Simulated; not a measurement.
Si2N2H7O2F: results and run times by method

Si2N2H7O2F (SMILES N[SiH](O)O[SiH](N)F) has 14 atoms, and is taken here as neutral and with spin multiplicity 1. A run at the CCSD(T)/def2-TZVPP level (337 basis functions) needed 13 s, on one NVIDIA H100 GPU and 2 threads of an AMD EPYC 7R13 (Zen 3). Every run below took under a minute.

Neighbour distances include: Si–F 1.61 Å, Si–O 1.62 to 1.64 Å, Si–N 1.69 to 1.70 Å, Si–H 1.47 to 1.48 Å. Single points, run with an electronic-structure code. Hardware for each run: one NVIDIA H100 GPU and 2 threads of an AMD EPYC 7R13 (Zen 3).

Method     Basis                       Energy (hartree)  Correlation energy (hartree)  HOMO–LUMO gap (eV)  Dipole (D)  Wall time  Notes
PBE-D4     def2-TZVPP (337 functions)  −942.79731        –                             6.26                1.24        8.5 s      also forces
r²SCAN-D4  def2-TZVPP (337 functions)  −943.26631        –                             7.24                1.27        7.0 s      also forces
B3LYP-D4   def2-TZVPP (337 functions)  −943.55077        –                             7.97                1.27        6.5 s      also forces
PBE0-D4    def2-TZVPP (337 functions)  −942.86495        –                             8.56                –           7.5 s
ωB97X-V    def2-TZVPP (337 functions)  −943.27531        –                             12.93               –           7.0 s
B2PLYP     def2-TZVPP (337 functions)  −943.02003        –                             –                   –           6.0 s      15 frozen orbitals
MP2        def2-QZVPP (635 functions)  −942.05699        −1.49786                      –                   –           9.5 s      15 frozen orbitals
CCSD(T)    def2-TZVPP (337 functions)  −941.98814        −1.46684                      –                   –           13 s       15 frozen orbitals

No ratio to PBE-D4/def2-TZVPP is drawn for the higher levels, because of different settings or a GPU on a shared host.

The CCSD(T)/def2-TZVPP run was launched with:
    dft run in.yaml --threads 2 --pin off --events-out ev --progress --plain --max-ram 32768MiB --backend cuda --devices 0, --max-vram 18GiB

Times are wall-clock times, each measured once on a shared host, where other jobs can slow it. Other jobs may have used the GPU too. The program was a development build of December 2026, and later builds may differ in speed. Unless noted, its times include a search for a lower state from other starts. Results belong to these settings; their convergence is not shown here.
